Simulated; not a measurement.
# ZrSiN5H13: results and run times by method

ZrSiN5H13 has 20 atoms, and is taken here as neutral and with spin multiplicity 1. A run at the CCSD(T)/def2-TZVPP level needed 19 s, on one NVIDIA H100 GPU and 4 threads of an AMD EPYC 7R13 (Zen 3). Every run below took under a minute.

Neighbour distances include: Zr–N 2.04 to 2.38 Å, Si–N 1.74 Å, Zr–H 2.31 Å, Si–H 1.49 to 1.50 Å. The geometry comes from a search for a transition state. Single points, computed with an electronic-structure code. Settings: def2-TZVPP; core potential. Hardware for each run: one NVIDIA H100 GPU and 4 threads of an AMD EPYC 7R13 (Zen 3).

| Method | Energy (hartree) | Dipole (D) | Wall time | Notes |
| --- | --- | --- | --- | --- |
| PBE-D4 | −617.97411 | 1.49 | 3.9 s | also forces |
| r²SCAN-D4 | −618.28830 | 1.47 | 3.6 s | also forces |
| B3LYP-D4 | −618.51913 | 1.35 | 3.5 s | also forces |
| PBE0-D4 | −617.98907 | 1.37 | 4.3 s | also forces |
| ωB97M-V | −618.20473 | 1.32 | 8.5 s | also forces |
| PBE-QIDH | −617.79913 | – | 7.0 s |  |
| MP2 | −617.18276 | – | 3.8 s |  |
| CCSD(T) | −617.30008 | – | 19 s |  |

No ratio to PBE-D4 is drawn for the higher levels, because of different settings or a GPU on a shared host.

Times are wall-clock times, each measured once on a host shared with other jobs, which makes it rough. Other jobs may have used the GPU too. The program was a development build of December 2026, and later builds may differ in speed. Unless noted, its times include a search for a lower state from other starts. The results hold for the settings shown, and need not be converged.
